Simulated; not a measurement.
# How long does HSE06 take for MgAl35N36H?

The system is a supercell of composition MgAl35N36H with a charge of +1 per cell. A run at the HSE06 level (73 atoms, 1×1×1 shifted k mesh) finished in 4.3 min, on 8 threads of an Arm Neoverse V2, building on an earlier run.

Cell: 73 atoms, edges of 9.389, 9.389 and 10.035 Å, angles of 90°, 90° and 120°, 10.49 Å³ per atom. Single points with forces, run with an electronic-structure code. Settings: spin-polarised; total moment held. Each one ran with 8 threads of an Arm Neoverse V2.
- PBE (plane waves to 420 eV with PAW (an earlier set); 2×2×2 shifted mesh; started from an earlier run; also populations, field gradients and analysis of states): 60 s; gap 0.13 eV, largest force 0.105 eV/Å, net moment 1.00 μB
- r²SCAN (plane waves to 500 eV with PAW (an earlier set); 1×1×1 shifted mesh): 33 s; gap 0.18 eV, largest force 0.428 eV/Å, net moment 1.00 μB
- HSE06 (plane waves to 420 eV with PAW (an earlier set); 1×1×1 shifted mesh; started from an earlier run; also populations, field gradients and analysis of states): 4.3 min; gap 0.63 eV, largest force 0.610 eV/Å, net moment 1.00 μB

No ratio to PBE is drawn for r²SCAN or HSE06, since the runs differ in settings. At one k point in this cell, the results of HSE06 may be off.

The HSE06 run was launched with `dft run input.yaml --threads 8 --pin off --max-ram 19783MiB --backend cpu --events-out ev --progress --plain --runs-dir out`.

Times are wall-clock times, each measured once on a host shared with other jobs, which makes it rough. The program was a development build of December 2026, and later builds may differ in speed. With spin, its times can include a search for a lower state. Gaps lie between the cell's highest filled and lowest empty level on the k mesh. The 1×1×1 mesh is coarse, and a denser one would cost more. The results hold for the settings shown, and need not be converged.
